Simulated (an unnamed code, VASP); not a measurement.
Ga4P3N at 4 levels of theory: results, times and hardware

The system is a crystal of composition Ga4P3N. A run at the HSE06 level (8 atoms, 4×4×4 k mesh) needed 1.9 min in the unnamed code, on one NVIDIA H100 GPU and 2 threads of an AMD EPYC 7R13 (Zen 3).

Cell: 8 atoms, space group I-42m, edges of 6.353 Å, angles of 131.4°, 131.4° and 71.1°, 17.63 Å³ per atom. Single points with forces, stress and bands on a path, computed with the unnamed code. Settings: no spin polarisation.

Method  Basis        k mesh  Gap (eV)  Pressure (GPa)  Largest force (eV/Å)  Wall time  Hardware                                            Notes
PBE     PAW, 420 eV  8×8×8   0.90      3.0             0.038                 22 s       2 threads, AMD EPYC 7R13 (Zen 3)
r²SCAN  PAW, 500 eV  8×8×8   1.24      0.0             0.002                 30 s       2 threads, AMD EPYC 7R13 (Zen 3)                    also fields on a grid
HSE06   PAW, 420 eV  4×4×4   1.69      0.4             0.083                 1.9 min    1 × NVIDIA H100 + 2 threads, AMD EPYC 7R13 (Zen 3)
PBE0    PAW, 420 eV  4×4×4   2.35      0.2             0.072                 1.8 min    1 × NVIDIA H100 + 2 threads, AMD EPYC 7R13 (Zen 3)

No ratio to PBE is drawn for r²SCAN, HSE06 or PBE0, since the runs differ in hardware or settings.

Starting cell: 8 atoms, space group I-42m, edges of 6.417 Å, angles of 131.4°, 131.4° and 71.1°, 18.17 Å³ per atom. Relaxation of cell and atoms, computed with VASP 6.6.1. Settings: plane waves to 600 eV with PAW (Ga_d, N, P); a 6×6×6 k mesh; no spin polarisation; r²SCAN. Result: relaxed volume 17.65 Å³/atom, gap 1.23 eV.

Each step of the r²SCAN (VASP) run was launched with:
    mpirun -np 4 vasp_std > vasp.out

Times are wall-clock times, each measured once on a shared host, where other jobs can slow it. Other jobs may have used the GPU too. The times of the unnamed code are those of a development build of December 2026. Gaps are read on the k mesh, which can miss the band edges. Results belong to these settings; their convergence is not shown here.
